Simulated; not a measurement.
# Timings for C12H12W: PBE, CCSD(T) and more

C12H12W has 25 atoms, and is taken here as neutral and with spin multiplicity 1. A run at the CCSD(T)/def2-SVP level (260 basis functions) took 8.5 s, on one NVIDIA H100 GPU and 2 threads of an AMD EPYC 7R13 (Zen 3), building on an earlier run.

Neighbour distances: W–C 2.15 to 2.37 Å, C–C 1.31 to 1.45 Å, C–H 1.09 to 1.10 Å. Single points, computed with an electronic-structure code. Settings: no search from other starts; core potential. Each one ran with one NVIDIA H100 GPU and 2 threads of an AMD EPYC 7R13 (Zen 3).

| Method | Basis | Energy (hartree) | Correlation energy (hartree) | HOMO–LUMO gap (eV) | Dipole (D) | Wall time | Notes |
| --- | --- | --- | --- | --- | --- | --- | --- |
| PBE-D4 | def2-SVP (260 functions) | −530.69978 | – | 2.74 | – | 1.9 s | started from an earlier run |
| r²SCAN-D4 | def2-TZVP (484 functions) | −531.51229 | – | 3.05 | 0.97 | 3.9 s | density fitting; started from an earlier run; also forces |
| PBE0-D4 | def2-SVP (260 functions) | −530.69340 | – | 4.69 | – | 1.8 s | started from an earlier run |
| PBE-QIDH | def2-mTZVP (300 functions) | −530.75488 | – | – | – | 3.6 s | 12 frozen orbitals |
| MP2 | def2-TZVP (484 functions) | −530.26837 | −2.41304 | – | – | 3.1 s | 12 frozen orbitals; started from an earlier run |
| RPA@PBE | def2-TZVP (484 functions) | −531.32703 | −3.60017 | – | – | 6.0 s | 12 frozen orbitals; started from an earlier run |
| CCSD(T) | def2-SVP (260 functions) | −529.47078 | −2.13955 | – | – | 8.5 s | 12 frozen orbitals; started from an earlier run |

No ratio to PBE-D4/def2-SVP is drawn for the higher levels, because of different settings or a start from an earlier run.

The CCSD(T)/def2-SVP run was launched with `dft run in.yaml --threads 2 --pin off --events-out ev --progress --plain --max-ram 31744MiB --backend cuda --devices 0, --max-vram 18GiB`.

Each time is the wall time of a single run on a host shared with other jobs, which makes it rough. Other jobs may have used the GPU too. The times of the program are those of a development build of December 2026. Results belong to these settings; their convergence is not shown here.
